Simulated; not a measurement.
# Timings for C2H4CuO6: PBE, PBE0 and more

C2H4CuO6 has 13 atoms, and is taken here with a charge of +1 and with spin multiplicity 1. A run at the PBE0-D4/def2-TZVP level (317 basis functions) finished in 3.5 s, on 4 threads of an AMD EPYC 9R45 (Zen 5). Every run below took under ten seconds.

Neighbour distances: Cu–O 2.05 to 2.19 Å, C–O 1.21 to 1.27 Å, C–C 1.73 Å, O–H 0.98 to 0.99 Å. Single points, computed with an electronic-structure code. Settings: no search from other starts. Hardware for each run: 4 threads of an AMD EPYC 9R45 (Zen 5).

| Method | Basis | Energy (hartree) | HOMO–LUMO gap (eV) | Wall time | Notes |
| --- | --- | --- | --- | --- | --- |
| BLYP | cc-pVTZ-DK (364 functions) | −2185.14218 | – | 2.7 s |  |
| PBE-D4 | def2-TZVP (317 functions) | −2169.67909 | 0.20 | 1.7 s | started from an earlier run |
| PBE0-D4 | def2-TZVP (317 functions) | −2169.60790 | 1.57 | 3.5 s |  |

No ratio to PBE-D4/def2-TZVP is drawn for PBE0-D4/def2-TZVP, since the runs differ in settings.

The PBE0-D4/def2-TZVP run was launched with `dft run in.yaml --threads 4 --pin off --events-out ev --progress --plain --max-ram 6963MiB`.

Each time is the wall time of a single run on a host shared with other jobs, which makes it rough. The times of the program are those of a development build of December 2026. Results belong to these settings; their convergence is not shown here.
